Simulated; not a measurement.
# Timings for C14H24HfO6: PBE, PBE0 and more

C14H24HfO6 has 45 atoms, and is taken here with a charge of +1 and with spin multiplicity 2. A run at the PBE0-D4/def2-TZVP level (804 basis functions) took 51 s, on one NVIDIA H100 GPU and 2 threads of an AMD EPYC 7R13 (Zen 3). Every run below took under a minute.

Neighbour distances: Hf–O 1.95 to 2.21 Å, C–O 1.28 to 1.39 Å, C–C 1.41 to 1.53 Å, C–H 1.10 to 1.12 Å. Single points, run with an electronic-structure code. Settings: def2-TZVP (804 functions); unrestricted; no search from other starts; density fitting; core potential. Hardware for each run: one NVIDIA H100 GPU and 2 threads of an AMD EPYC 7R13 (Zen 3).
- PBE-D4 (started from an earlier run): 30 s; energy −1046.60597 hartree
- CAM-B3LYP-D4 (started from an earlier run): 31 s; energy −1047.25937 hartree
- PBE0-D4: 51 s; energy −1046.60045 hartree

No ratio to PBE-D4 is drawn for CAM-B3LYP-D4 or PBE0-D4, because of different settings or a start from an earlier run.

The PBE0-D4 run was launched with `dft run in.yaml --threads 2 --pin off --events-out ev --progress --plain --max-ram 32768MiB --backend cuda --devices 0, --max-vram 18GiB`.

Each time is the wall time of a single run on a shared host, where other jobs can slow it. Other jobs may have used the GPU too. The times of the program are those of a development build of December 2026. The results hold for the settings shown, and need not be converged.
